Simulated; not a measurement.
Si2H2SO: results and run times by method

Si2H2SO has 6 atoms, and is taken here as neutral and with spin multiplicity 1. A run at the r²SCAN-D4/def2-SVP level (78 basis functions) needed 1.2 s, on 2 threads of an Intel Xeon Platinum 8488C (Sapphire Rapids). Every run below took under ten seconds.

Neighbour distances: Si–S 1.97 Å, Si–O 1.50 Å, Si–H 1.49 to 1.50 Å. No bond of normal length joins SiSO and SiH2, which come within 2.88 Å. Single points, run with an electronic-structure code. Each run used 2 threads of an Intel Xeon Platinum 8488C (Sapphire Rapids).

Method     Basis                    Energy (hartree)  Wall time  Notes
r²SCAN-D4  def2-SVP (78 functions)  −1053.06706       1.2 s      no search from other starts
HF         STO-3G (34 functions)    −1039.20750       0.22 s

No cost ratio is given, since the runs differ in settings.

The r²SCAN-D4/def2-SVP run was launched with:
    dft run input.yaml --threads 2 --pin off --max-ram 4350MiB --events-out events.jsonl --progress --plain --runs-dir runs

Each time is the wall time of a single run on a host shared with other jobs, which makes it rough. The times of the program are those of a development build of December 2026. Unless noted, its times include a search for a lower state from other starts. Results belong to these settings; their convergence is not shown here.
